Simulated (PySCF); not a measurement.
How long does PBE0 take for C5H4N?

C5H4N (SMILES [c-]1ccncc1) has 10 atoms, and is taken here with a charge of −1 and with spin multiplicity 1. A run at the PBE0-D3(BJ)/ma-def2-TZVP level (234 basis functions) needed 8.9 s in PySCF, on 1 thread of an AMD EPYC 7B13 (Zen 3). Every run below took under a minute.

Neighbour distances: C–N 1.34 Å, C–C 1.40 to 1.42 Å, C–H 1.10 Å. Single points, run with PySCF 2.14.0 (with in-house routines). Settings: ma-def2-TZVP (234 functions); density fitting. Hardware for each run: 1 thread of an AMD EPYC 7B13 (Zen 3).

Method       Energy (hartree)  HOMO–LUMO gap (eV)  Wall time
BP86-D3(BJ)  −247.75467        2.03                22 s
PBE-D3(BJ)   −247.43592        1.76                24 s
M06-L        −247.69364        2.08                38 s
PBE0-D3(BJ)  −247.44583        3.33                8.9 s

On like hardware and at like settings, PBE0-D3(BJ) took about 0.38 times as long as PBE-D3(BJ). A ratio under one can come from fewer iterations or a quieter host. No ratio to PBE-D3(BJ) is drawn for M06-L, since the runs differ in settings. The highest filled level lies above zero in at least one run, where the extra charge is then held only by the finite basis.

Times are wall-clock times, each measured once on a host shared with other jobs, which makes it rough. Results belong to these settings; their convergence is not shown here.
